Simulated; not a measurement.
The cost of calculations on CH4BFO2

CH4BFO2 has 9 atoms, and is taken here with a charge of −1 and with spin multiplicity 2. A run at the MP2/def2-SVP level (90 basis functions) needed 1.6 s, on 1 thread of an Arm Neoverse V2. Every run below took under a minute.

Neighbour distances: C–O 1.39 Å, B–F 1.38 Å, B–O 1.29 to 1.43 Å, C–H 1.11 Å. No bond of normal length joins CH3BFO2 and H, which come within 1.89 Å. Single points, run with an electronic-structure code. Settings: def2-SVP (90 functions); unrestricted. Each one ran with 1 thread of an Arm Neoverse V2.

Method   Energy (hartree)  Correlation energy (hartree)  Wall time  Notes
PBE      −315.14744        –                             3.6 s
HF       −313.87119        –                             1.3 s
B3LYP    −315.50331        –                             5.4 s
ωB97M-V  −315.38405        –                             20 s
MP2      −314.65527        −0.78408                      1.6 s      5 frozen orbitals

No ratio to PBE is drawn for B3LYP, ωB97M-V or MP2, because of searches for a lower state.

The MP2 run was launched with:
    dft run input.yaml --threads 1 --pin off --max-ram 3480MiB --events-out events.jsonl --progress --plain --runs-dir runs

Each time is the wall time of a single run on a shared host, where other jobs can slow it. The program was a development build of December 2026, and later builds may differ in speed. Unless noted, its times include a search for a lower state from other starts. The results hold for the settings shown, and need not be converged.
